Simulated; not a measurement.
# CaGa11HO18 at 3 levels of theory: results, times and hardware

The system is a supercell of composition CaGa11HO18. A run at the HSE06 level (31 atoms, 1×1×1 shifted k mesh) finished in 12 s, on 8 threads of an Intel Xeon 6975P-C (Granite Rapids), building on an earlier run. Every run below took under a minute.

Cell: 31 atoms, edges of 9.250, 5.877 and 6.416 Å, angles of 103.3°, 103.9° and 90°, 10.61 Å³ per atom. Single points with forces, run with an electronic-structure code. Settings: a 1×1×1 shifted k mesh; no spin polarisation. Each one ran with 8 threads of an Intel Xeon 6975P-C (Granite Rapids).
- PBE (plane waves to 550 eV with PAW (an earlier set)): 1.9 s; gap 4.28 eV, largest force 0.010 eV/Å
- r²SCAN (plane waves to 500 eV with PAW (an earlier set)): 2.6 s; gap 4.91 eV, largest force 0.338 eV/Å
- HSE06 (plane waves to 420 eV with PAW (an earlier set); started from an earlier run; also populations and analysis of states): 12 s; gap 6.17 eV, largest force 0.484 eV/Å

No ratio to PBE is drawn for r²SCAN or HSE06, since the runs differ in settings. At one k point in this cell, the results of HSE06 may be off.

The HSE06 run was launched with `dft run input.yaml --threads 8 --pin off --max-ram 18841MiB --backend cpu --events-out ev --progress --plain --runs-dir out`.

Times are wall-clock times, each measured once on a host shared with other jobs, which makes it rough. The program was a development build of December 2026, and later builds may differ in speed. Gaps lie between the cell's highest filled and lowest empty level on the k mesh. The 1×1×1 mesh is coarse, and a denser one would cost more. The results hold for the settings shown, and need not be converged.
